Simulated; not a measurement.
MoO3 at 8 levels of theory: results, times and hardware

MoO3 has 4 atoms, and is taken here with a charge of −1 and with spin multiplicity 4, which need not be its ground state. A run at the CCSD(T)/def2-TZVPD level (160 basis functions) took 5.0 min, on 4 threads of an Arm Neoverse V2, building on an earlier run. Every run below took under ten minutes.

Neighbour distances: Mo–O 1.75 to 2.02 Å. Single points, run with an electronic-structure code. Settings: def2-TZVPD (160 functions); unrestricted; no search from other starts; core potential; started from an earlier run. Each run used 4 threads of an Arm Neoverse V2.

Method      Energy (hartree)  Correlation energy (hartree)  Wall time  Notes
PBE-D4      −293.87880        –                             2.1 s
revPBE-D4   −294.07286        –                             2.0 s
r²SCAN-D4   −293.99894        –                             9.0 s
PBE0-D4     −293.80169        –                             5.5 s
r²SCANh-D4  −293.95372        –                             9.5 s
ωB97M-V     −293.89560        –                             20 s
RPA@PBE     −293.83061        −1.66504                      3.2 s      3 frozen orbitals
CCSD(T)     −293.42067        −1.14894                      5.0 min    3 frozen orbitals

No ratio to PBE-D4 is drawn for the higher levels, because of different settings or a start from an earlier run. The highest filled level lies above zero in at least one run, where the extra charge is then held only by the finite basis.

The CCSD(T) run was launched with:
    dft run in.yaml --threads 4 --pin off --events-out ev --progress --plain --max-ram 3916MiB

Each time is the wall time of a single run on a shared host, where other jobs can slow it. The program was a development build of December 2026, and later builds may differ in speed. The results hold for the settings shown, and need not be converged.
